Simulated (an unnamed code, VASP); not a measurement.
How long does r²SCAN take for CaPdI4?

The system is a crystal of composition CaPdI4. A relaxation of cell and atoms at the r²SCAN+rVV10 level (6 atoms, 4×4×6 k mesh) needed 8.8 min in the unnamed code, on 2 threads of an AMD EPYC (Zen 3).

Starting cell: 6 atoms, space group Cmmm, edges of 6.930, 6.930 and 4.326 Å, angles of 90°, 90° and 89.8°, 34.62 Å³ per atom. Relaxation of cell and atoms, computed with the unnamed code. Settings: plane waves to 500 eV with PAW; a 4×4×6 k mesh; no spin polarisation. r²SCAN+rVV10 took 8.8 min on 2 threads of an AMD EPYC (Zen 3). Result: relaxed volume 38.38 Å³/atom, gap 0.42 eV.

The cell is the same as at the start above. Single point with forces and stress, computed with VASP 6.6.1. Settings: plane waves to 500 eV with PAW (Ca_sv, I, Pd); a 4×4×4 k mesh; no spin polarisation; PBEsol. Result: no gap, pressure 0.0 GPa, largest force 0.019 eV/Å.

The r²SCAN+rVV10 run was launched with:
    dft run input.yaml --threads 2 --pin off --max-ram 2211MiB --backend cpu --events-out ev --progress --plain --runs-dir out

Each time is the wall time of a single run on a host shared with other jobs, which makes it rough. The unnamed code was a development build of December 2026, and later builds may differ in speed. Gaps are read on the k mesh, which can miss the band edges. The results hold for the settings shown, and need not be converged.
